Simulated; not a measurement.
# The cost of calculations on Ga31HO48

The system is a supercell of composition Ga31HO48. A run at the r²SCAN level (80 atoms, 1×1×1 k mesh) needed 13 s, on 8 threads of an Intel Xeon 6975P-C (Granite Rapids). Every run below took under a minute.

Cell: 80 atoms, edges of 10.798 Å, angles of 55.9°, 10.06 Å³ per atom. Single points with forces, computed with an electronic-structure code. Settings: a 1×1×1 k mesh; no spin polarisation. Each one ran with 8 threads of an Intel Xeon 6975P-C (Granite Rapids).

| Method | Basis | Gap (eV) | Largest force (eV/Å) | Wall time | Notes |
| --- | --- | --- | --- | --- | --- |
| PBE | PAW (an earlier set), 420 eV | 0.02 | 0.012 | 2.2 s | started from an earlier run |
| r²SCAN | PAW (an earlier set), 500 eV | 0.02 | 0.378 | 13 s |  |

No ratio is drawn from the two times, since the runs differ in settings.

The r²SCAN run was launched with `dft run input.yaml --threads 8 --pin off --max-ram 19783MiB --backend cpu --events-out ev --progress --plain --runs-dir out`.

Each time is the wall time of a single run on a shared host, where other jobs can slow it. The times of the program are those of a development build of December 2026. Gaps lie between the cell's highest filled and lowest empty level on the k mesh. The 1×1×1 mesh is coarse, and a denser one would cost more. Results belong to these settings; their convergence is not shown here.
